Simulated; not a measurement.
# What LDA and r²SCAN cost for Tl

The system is a crystal of composition Tl. A run at the r²SCAN level (1 atom, 13×13×13 k mesh) finished in 12 s, on 1 thread of an Arm Neoverse N1. Every run below took under a minute.

Cell: 1 atom, space group Pm-3m, edges of 3.251 Å, angles of 90°, 34.37 Å³ per atom. Single points with forces, stress and bands on a path, run with an electronic-structure code. Settings: a 13×13×13 k mesh; no spin polarisation. Hardware for each run: 1 thread of an Arm Neoverse N1.

| Method | Basis | Gap (eV) | Pressure (GPa) | Wall time | Notes |
| --- | --- | --- | --- | --- | --- |
| LDA | all-electron LAPW | none | −3.7 | 19 s |  |
| PBEsol | all-electron LAPW | none | −2.3 | 20 s |  |
| r²SCAN | PAW (an earlier set), 500 eV | none | −1.4 | 12 s | also fields on a grid and field gradients |

No ratio to LDA is drawn for r²SCAN, since the runs differ in settings.

The r²SCAN run was launched with `dft run input.yaml --threads 1 --pin off --max-ram 2048MiB --backend cpu --events-out ev --progress --plain --runs-dir out`.

Each time is the wall time of a single run on a shared host, where other jobs can slow it. The times of the program are those of a development build of December 2026. The results hold for the settings shown, and need not be converged.
